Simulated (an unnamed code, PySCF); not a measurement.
# What r²SCAN and CCSD(T) cost for C4H5O2P

C4H5O2P (SMILES COc1cpco1) has 12 atoms, and is taken here as neutral and with spin multiplicity 1. A run at the CCSD(T)/def2-SVP level (127 basis functions) took 24 s in the unnamed code, on 2 threads of an Arm Neoverse V2.

Neighbour distances: C–P 1.71 to 1.79 Å, C–O 1.33 to 1.42 Å, C–C 1.37 Å, C–H 1.09 to 1.10 Å. Single points, computed with the unnamed code. Each one ran with 2 threads of an Arm Neoverse V2.

| Method | Basis | Energy (hartree) | Correlation energy (hartree) | Wall time | Notes |
| --- | --- | --- | --- | --- | --- |
| MP2 | def2-TZVPP (298 functions) | −646.18022 | −1.25547 | 10 s | 11 frozen orbitals |
| CCSD(T) | def2-SVP (127 functions) | −645.54239 | −1.09178 | 24 s | 11 frozen orbitals |

No cost ratio is given, since the runs differ in settings.

Another geometry was used too. Neighbour distances: C–P 1.70 to 1.76 Å, C–O 1.34 to 1.42 Å, C–C 1.36 Å, C–H 1.07 to 1.09 Å. NMR calculation with field gradients, run with PySCF 2.14.0 (with in-house routines). Settings: pcSseg-1 (151 functions); density fitting; PBE0. Result: mean C shielding 60.6 ppm, mean H shielding 26.41 ppm, HOMO–LUMO gap 5.54 eV.

Another geometry was used too. Neighbour distances: C–P 1.70 to 1.77 Å, C–O 1.33 to 1.41 Å, C–C 1.36 Å, C–H 1.07 to 1.09 Å. Single point, computed with the unnamed code. Settings: def2-SVP (127 functions); no search from other starts. r²SCAN-D4 took 2.0 s on 2 threads of an Arm Neoverse V2. Result: energy −646.67015 hartree.

The CCSD(T)/def2-SVP run was launched with `dft run input.yaml --threads 2 --pin off --max-ram 4350MiB --events-out events.jsonl --progress --plain --runs-dir runs`.

Times are wall-clock times, each measured once on a host shared with other jobs, which makes it rough. The unnamed code was a development build of December 2026, and later builds may differ in speed. Unless noted, its times include a search for a lower state from other starts. Results belong to these settings; their convergence is not shown here.
